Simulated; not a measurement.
# The cost of calculations on K3H3

K3H3 has 6 atoms, and is taken here as neutral and with spin multiplicity 1. A run at the CCSD(T)/def2-TZVPD level (135 basis functions) needed 9.5 s, on 4 threads of an Arm Neoverse V2, building on an earlier run.

Neighbour distances: K–K 4.32 Å, K–H 2.46 Å. Single points, run with an electronic-structure code. Settings: no search from other starts. Hardware for each run: 4 threads of an Arm Neoverse V2.

| Method | Basis | Energy (hartree) | Correlation energy (hartree) | HOMO–LUMO gap (eV) | Wall time | Notes |
| --- | --- | --- | --- | --- | --- | --- |
| BLYP-D4 | def2-TZVP (117 functions) | −1801.52837 | – | 2.84 | 1.4 s | started from an earlier run |
| PBE-D4 | def2-TZVP (117 functions) | −1800.87218 | – | 2.93 | 1.1 s | started from an earlier run |
| r²SCAN-D4 | def2-TZVP (117 functions) | −1801.42060 | – | 3.80 | 2.2 s | started from an earlier run |
| HF | 6-31G (87 functions) | −1799.05700 | – | 7.67 | 0.45 s |  |
| B3LYP-D4 | def2-TZVP (117 functions) | −1801.59971 | – | 4.04 | 1.4 s | started from an earlier run |
| CAM-B3LYP-D4 | def2-TZVP (117 functions) | −1801.61057 | – | 6.09 | 1.3 s | started from an earlier run |
| ωB97M-V | def2-TZVP (117 functions) | −1801.44678 | – | 6.93 | 7.0 s | started from an earlier run |
| PBE-QIDH | def2-TZVP (117 functions) | −1800.71097 | – | – | 2.1 s | 15 frozen orbitals; started from an earlier run |
| MP2 | def2-TZVP (117 functions) | −1799.69656 | −0.53471 | – | 0.60 s | 15 frozen orbitals; started from an earlier run |
| RPA@PBE | def2-TZVP (117 functions) | −1800.02160 | −0.88008 | – | 1.9 s | 15 frozen orbitals; started from an earlier run |
| CCSD(T) | def2-TZVPD (135 functions) | −1799.77316 | −0.61066 | – | 9.5 s | 15 frozen orbitals; started from an earlier run |

No ratio to PBE-D4/def2-TZVP is drawn for the higher levels, because of different settings or a start from an earlier run.

The CCSD(T)/def2-TZVPD run was launched with `dft run in.yaml --threads 4 --pin off --events-out ev --progress --plain --max-ram 3916MiB`.

Times are wall-clock times, each measured once on a shared host, where other jobs can slow it. The times of the program are those of a development build of December 2026. The results hold for the settings shown, and need not be converged.
